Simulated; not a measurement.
# How long does HSE06 take for WMo31S64?

The system is a supercell of composition WMo31S64. A run at the HSE06 level (96 atoms, 1×1×1 shifted k mesh) needed 39 s, on one NVIDIA H100 GPU and 4 threads of an AMD EPYC 7R13 (Zen 3), building on an earlier run. Every run below took under a minute.

Cell: 96 atoms, edges of 12.489, 12.489 and 12.083 Å, angles of 90°, 90° and 120°, 17.00 Å³ per atom. Single points with forces, computed with an electronic-structure code. Settings: no spin polarisation. Each run used one NVIDIA H100 GPU and 4 threads of an AMD EPYC 7R13 (Zen 3).

| Method | Basis | k mesh | Gap (eV) | Largest force (eV/Å) | Wall time | Notes |
| --- | --- | --- | --- | --- | --- | --- |
| PBE | PAW (an earlier set), 420 eV | 2×2×2 shifted | 1.08 | 0.023 | 18 s | started from an earlier run; also populations and analysis of states |
| r²SCAN | PAW (an earlier set), 500 eV | 1×1×1 shifted | 1.42 | 0.237 | 8.1 s |  |
| HSE06 | PAW (an earlier set), 420 eV | 1×1×1 shifted | 1.89 | 0.559 | 39 s | started from an earlier run; also populations and analysis of states |

No ratio to PBE is drawn for r²SCAN or HSE06, since the runs differ in settings.

Times are wall-clock times, each measured once on a shared host, where other jobs can slow it. Other jobs may have used the GPU too. The times of the program are those of a development build of December 2026. Gaps lie between the cell's highest filled and lowest empty level on the k mesh. The results hold for the settings shown, and need not be converged.
